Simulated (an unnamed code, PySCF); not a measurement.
# Timings for C4H5Br: r²SCAN and more

C4H5Br (SMILES C#CC(C)Br) has 10 atoms, and is taken here as neutral and with spin multiplicity 1. An NMR calculation at the PBE0/pcSseg-1 level (134 basis functions) finished in PySCF.

Neighbour distances: C–Br 2.00 Å, C–C 1.20 to 1.52 Å, C–H 1.05 to 1.09 Å. Single points, run with the unnamed code. Each run used 2 threads of an Intel Xeon at 2.7 GHz.

| Method | Basis | Energy (hartree) | Wall time | Notes |
| --- | --- | --- | --- | --- |
| r²SCAN-D4 | def2-SVP (113 functions) | −2728.98365 | 2.0 s | no search from other starts |
| HF | STO-3G (43 functions) | −2697.10824 | 0.41 s |  |

No cost ratio is given, since the runs differ in settings.

Another geometry was used too. Neighbour distances: C–Br 2.06 Å, C–C 1.19 to 1.57 Å, C–H 1.02 to 1.09 Å. The geometry need not be a minimum. NMR calculation with fields on a grid, computed with PySCF 2.14.0 (with in-house routines). Settings: pcSseg-1 (134 functions); density fitting; PBE0. Result: mean C shielding 122.6 ppm, mean H shielding 29.58 ppm, HOMO–LUMO gap 6.30 eV.

The r²SCAN-D4/def2-SVP run was launched with `dft run input.yaml --threads 2 --pin off --max-ram 4350MiB --events-out events.jsonl --progress --plain --runs-dir runs`.

Times are wall-clock times, each measured once on a shared host, where other jobs can slow it. The times of the unnamed code are those of a development build of December 2026. Unless noted, its times include a search for a lower state from other starts. The results hold for the settings shown, and need not be converged.
